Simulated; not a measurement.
Timings for MgAg: PBE and r²SCAN

The system is a crystal of composition MgAg. A run at the r²SCAN level (4 atoms, 12×12×8 k mesh) took 65 s, on 1 thread of an Arm Neoverse V1.

Cell: 4 atoms, space group Cmcm, edges of 5.619, 5.619 and 4.638 Å, angles of 90°, 90° and 148.2°, 19.31 Å³ per atom. Single points with forces and stress, computed with an electronic-structure code. Settings: a 12×12×8 k mesh; no spin polarisation. Hardware for each run: 1 thread of an Arm Neoverse V1.

Method  Basis        Gap (eV)  Pressure (GPa)  Largest force (eV/Å)  Wall time  Notes
PBE     PAW, 420 eV  none      0.0             0.003                 1.8 min    also bands on a path, DOS, Bader charges, populations and fields on a grid
r²SCAN  PAW, 500 eV  none      −1.8            0.096                 65 s

No cost ratio is given, since the runs differ in settings.

The r²SCAN run was launched with:
    dft run input.yaml --threads 1 --pin off --max-ram 2560MiB --backend cpu --events-out ev --progress --plain --runs-dir out

Each time is the wall time of a single run on a shared host, where other jobs can slow it. The times of the program are those of a development build of December 2026. Results belong to these settings; their convergence is not shown here.
